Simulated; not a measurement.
# What r²SCAN and CCSD(T) cost for C3H7BClN

C3H7BClN (SMILES C=CN(C)BCl) has 13 atoms, and is taken here as neutral and with spin multiplicity 1. A run at the CCSD(T)/def2-SVP level (123 basis functions) finished in 20 s, on 2 threads of an Intel Xeon at 2.7 GHz. Every run below took under a minute.

Neighbour distances include: B–Cl 1.77 Å, C–N 1.41 to 1.46 Å, C–C 1.35 Å, B–N 1.42 Å. Single points, run with an electronic-structure code. Each run used 2 threads of an Intel Xeon at 2.7 GHz.

| Method | Basis | Energy (hartree) | Correlation energy (hartree) | Wall time | Notes |
| --- | --- | --- | --- | --- | --- |
| MP2 | def2-TZVPP (295 functions) | −657.45214 | −0.99914 | 14 s | 10 frozen orbitals |
| CCSD(T) | def2-SVP (123 functions) | −656.96875 | −0.88689 | 20 s | 10 frozen orbitals |

No ratio is drawn from the two times, since the runs differ in settings.

Another geometry was used too. Neighbour distances include: B–Cl 1.72 Å, C–N 1.39 to 1.45 Å, C–C 1.33 Å, B–N 1.40 Å. Single point, computed with an electronic-structure code. Settings: def2-SVP (123 functions); no search from other starts. r²SCAN-D4 took 2.6 s on 2 threads of an Intel Xeon at 2.7 GHz. Result: energy −657.94959 hartree.

The CCSD(T)/def2-SVP run was launched with `dft run input.yaml --threads 2 --pin off --max-ram 4350MiB --events-out events.jsonl --progress --plain --runs-dir runs`.

Times are wall-clock times, each measured once on a host shared with other jobs, which makes it rough. The times of the program are those of a development build of December 2026. Unless noted, its times include a search for a lower state from other starts. Results belong to these settings; their convergence is not shown here.
